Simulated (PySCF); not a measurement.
How long does PBE0 take for C2H16Cl2NSi4?

C2H16Cl2NSi4 (SMILES C[NH3+].[SiH3][Si]([SiH3])(CCl)[SiH2]Cl) has 25 atoms, and is taken here with a charge of +1 and with spin multiplicity 1. An NMR calculation at the PBE0/pcSseg-1 level (275 basis functions) took 4.9 min in PySCF, on 1 thread of an Intel Xeon at 2.7 GHz. Every run below took under ten minutes.

Neighbour distances include: Si–Cl 2.02 Å, Si–Si 2.35 to 2.36 Å, C–Cl 1.78 Å, Si–C 1.97 Å. No bond of normal length joins CH10Cl2Si4 and CH6N, which come within 1.98 Å. NMR calculations with field gradients, run with PySCF 2.14.0 (with in-house routines). Settings: density fitting. Each run used 1 thread of an Intel Xeon at 2.7 GHz.

Method    Basis                     Mean C shielding (ppm)  Mean H shielding (ppm)  HOMO–LUMO gap (eV)  Wall time  Notes
PBE0      pcSseg-1 (275 functions)  152.8                   27.26                   6.51                4.9 min
mPW1PW91  def2-SVP (230 functions)  164.5                   27.52                   6.80                3.3 min    continuum solvent, cyclohexane

No cost ratio is given, since the runs differ in settings.

Each time is the wall time of a single run on a host shared with other jobs, which makes it rough. The results hold for the settings shown, and need not be converged.
